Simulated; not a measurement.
Sn2H3 at 10 levels of theory: results, times and hardware

Sn2H3 has 5 atoms, and is taken here as neutral and with spin multiplicity 4, which need not be its ground state. A run at the CCSD(T)/def2-TZVPP level (142 basis functions) needed 74 s, on 4 threads of an Arm Neoverse V2, building on an earlier run.

Neighbour distances: Sn–Sn 2.78 Å, Sn–H 1.73 Å. Single points, computed with an electronic-structure code. Settings: unrestricted; no search from other starts; core potential; started from an earlier run. Each one ran with 4 threads of an Arm Neoverse V2.

Method      Basis                       Energy (hartree)  Correlation energy (hartree)  Wall time  Notes
LDA         def2-TZVP (118 functions)   −429.60668        –                             0.60 s
PBE-D4      def2-TZVP (118 functions)   −430.30948        –                             1.1 s
B97M-V      def2-TZVP (118 functions)   −430.31089        –                             4.6 s
r²SCAN-D4   def2-TZVP (118 functions)   −430.48316        –                             2.8 s
B3LYP-D4    def2-TZVP (118 functions)   −430.47407        –                             1.6 s
r²SCAN0-D4  def2-TZVP (118 functions)   −430.42942        –                             3.2 s
r²SCANh-D4  def2-TZVP (118 functions)   −430.46130        –                             3.1 s
MP2         def2-TZVP (118 functions)   −428.98533        −0.58821                      1.1 s      8 frozen orbitals
RPA@PBE     def2-TZVP (118 functions)   −429.22903        −0.87677                      2.4 s      8 frozen orbitals
CCSD(T)     def2-TZVPP (142 functions)  −429.02400        −0.62625                      74 s       8 frozen orbitals

No ratio to PBE-D4/def2-TZVP is drawn for the higher levels, because of different settings or a start from an earlier run.

The CCSD(T)/def2-TZVPP run was launched with:
    dft run in.yaml --threads 4 --pin off --events-out ev --progress --plain --max-ram 3916MiB

Each time is the wall time of a single run on a host shared with other jobs, which makes it rough. The program was a development build of December 2026, and later builds may differ in speed. The results hold for the settings shown, and need not be converged.
